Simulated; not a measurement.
# What BHLYP and PBE0 cost for BeH2

BeH2 has 3 atoms, and is taken here as neutral and with spin multiplicity 1. A run at the PBE0-D4/aug-cc-pVTZ level (92 basis functions) finished in 0.75 s, on 1 thread of an Arm Neoverse V2. Every run below took under ten seconds.

No bond of normal length joins Be, H and H, which come within 1.77 Å. Single points with forces, run with an electronic-structure code. Settings: aug-cc-pVTZ (92 functions).
- BHLYP-D4: 0.88 s on 1 thread of an Arm Neoverse V1; energy −15.68274 hartree, dipole 1.51 D
- PBE0-D4: 0.75 s on 1 thread of an Arm Neoverse V2; energy −15.67017 hartree, dipole 1.28 D

No ratio is drawn from the two times, since the runs differ in hardware.

The PBE0-D4 run was launched with `dft run input.yaml --threads 1 --pin off --max-ram 2560MiB --backend cpu --events-out ev --progress --plain --runs-dir out`.

Times are wall-clock times, each measured once on a host shared with other jobs, which makes it rough. The program was a development build of December 2026, and later builds may differ in speed. Unless noted, its times include a search for a lower state from other starts. Results belong to these settings; their convergence is not shown here.
